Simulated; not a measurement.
# The cost of calculations on C2H4N2Si

C2H4N2Si has 9 atoms, and is taken here with a charge of +1 and with spin multiplicity 2. A run at the PBE0-DH/def2-SVPD level (136 basis functions) finished in 18 s, on 2 threads of an Arm Neoverse V1. Every run below took under a minute.

Neighbour distances include: Si–C 1.89 to 1.90 Å, C–N 1.25 to 1.45 Å, Si–H 1.49 Å, N–H 1.02 Å. Single point, run with an electronic-structure code. Settings: def2-SVPD (136 functions); unrestricted. PBE0-DH (9 frozen orbitals) took 18 s on 2 threads of an Arm Neoverse V1. Result: energy −476.59144 hartree.

Another geometry was used too. Neighbour distances include: Si–C 1.83 to 1.87 Å, C–N 1.17 to 1.58 Å, Si–H 1.41 to 1.50 Å, N–H 0.84 Å. The geometry need not be a minimum. Single point with forces, run with an electronic-structure code. Settings: pcseg-2 (210 functions); unrestricted. B3LYP took 7.0 s on 2 threads of an Arm Neoverse V1. Result: energy −477.24109 hartree.

The PBE0-DH/def2-SVPD run was launched with `dft run in.yaml --threads 2 --pin off --events-out ev --progress --plain --max-ram 4352MiB`.

Times are wall-clock times, each measured once on a shared host, where other jobs can slow it. The program was a development build of December 2026, and later builds may differ in speed. Unless noted, its times include a search for a lower state from other starts. The results hold for the settings shown, and need not be converged.
